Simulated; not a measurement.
# The cost of calculations on MgGa63N64

The system is a supercell of composition MgGa63N64 with a charge of +1 per cell. A run at the HSE06 level (128 atoms, 1×1×1 shifted k mesh) took 1.7 min, on one NVIDIA H100 GPU and 11 threads of an AMD EPYC 7R13 (Zen 3). Every run below took under five minutes.

Cell: 128 atoms, edges of 12.723 Å, angles of 60°, 11.38 Å³ per atom. Single points with forces, populations, fields on a grid and analysis of states, run with an electronic-structure code. Settings: a 1×1×1 shifted k mesh; no spin polarisation; symmetry off. Each one ran with one NVIDIA H100 GPU and 11 threads of an AMD EPYC 7R13 (Zen 3).

| Method | Basis | Gap (eV) | Largest force (eV/Å) | Wall time |
| --- | --- | --- | --- | --- |
| r²SCAN | PAW, 500 eV | none | 0.018 | 17 s |
| HSE06 | PAW, 420 eV | 0.19 | 0.031 | 1.7 min |

No cost ratio is given, since the runs differ in settings. At one k point in this cell, the results of HSE06 may be off.

The HSE06 run was launched with `dft run in.yaml --threads 11 --pin off --max-ram 112100MiB --runs-dir r --events-out ev --progress --plain --backend cuda --devices 0, --max-vram 75GiB`.

Times are wall-clock times, each measured once on a shared host, where other jobs can slow it. Other jobs may have used the GPU too. The program was a development build of December 2026, and later builds may differ in speed. Gaps lie between the cell's highest filled and lowest empty level on the k mesh. The 1×1×1 mesh is coarse, and a denser one would cost more. Results belong to these settings; their convergence is not shown here.
